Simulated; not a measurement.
# How long does CCSD(T) take for CHFNaO?

CHFNaO has 5 atoms, and is taken here with a charge of +1 and with spin multiplicity 1. A run at the CCSD(T)/def2-TZVPP level (139 basis functions) took 56 s, on 1 thread of an Intel Xeon at 2.5 GHz (Skylake/Cascade Lake).

Neighbour distances: Na–F 2.17 Å, Na–O 2.36 Å, C–O 1.14 Å, F–H 0.94 Å. Single points, computed with an electronic-structure code. Each one ran with 1 thread of an Intel Xeon at 2.5 GHz (Skylake/Cascade Lake).

| Method | Basis | Energy (hartree) | Correlation energy (hartree) | HOMO–LUMO gap (eV) | Wall time | Notes |
| --- | --- | --- | --- | --- | --- | --- |
| PBE0 | def2-TZVPD (161 functions) | −375.64378 | – | 9.65 | 9.0 s | also forces |
| CCSD(T) | def2-TZVPP (139 functions) | −375.37693 | −0.81716 | – | 56 s | 4 frozen orbitals |

No ratio is drawn from the two times, since the runs differ in settings.

The CCSD(T)/def2-TZVPP run was launched with `dft run input.yaml --threads 1 --pin off --max-ram 2610MiB --events-out events.jsonl --progress --plain --runs-dir runs`.

Times are wall-clock times, each measured once on a host shared with other jobs, which makes it rough. The program was a development build of December 2026, and later builds may differ in speed. Unless noted, its times include a search for a lower state from other starts. Results belong to these settings; their convergence is not shown here.
